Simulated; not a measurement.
What PBE and r²SCAN cost for SnGe7

The system is a crystal of composition SnGe7. A run at the r²SCAN level (8 atoms, 8×8×4 k mesh) finished in 79 s, on 1 thread of an Intel Xeon at 2.7 GHz. Every run below took under five minutes.

Cell: 8 atoms, space group P-4m2, edges of 4.155, 4.155 and 11.775 Å, angles of 90°, 25.41 Å³ per atom. Single points with forces and stress, run with an electronic-structure code. Settings: no spin polarisation. Each run used 1 thread of an Intel Xeon at 2.7 GHz.

Method  Basis        k mesh  Gap (eV)  Pressure (GPa)  Largest force (eV/Å)  Wall time
PBE     PAW, 420 eV  6×6×2   none      0.1             0.021                 18 s
r²SCAN  PAW, 500 eV  8×8×4   none      −2.6            0.020                 79 s

No cost ratio is given, since the runs differ in settings.

The r²SCAN run was launched with:
    dft run input.yaml --threads 1 --pin off --max-ram 2560MiB --backend cpu --events-out ev --progress --plain --runs-dir out

Each time is the wall time of a single run on a host shared with other jobs, which makes it rough. The times of the program are those of a development build of December 2026. Results belong to these settings; their convergence is not shown here.
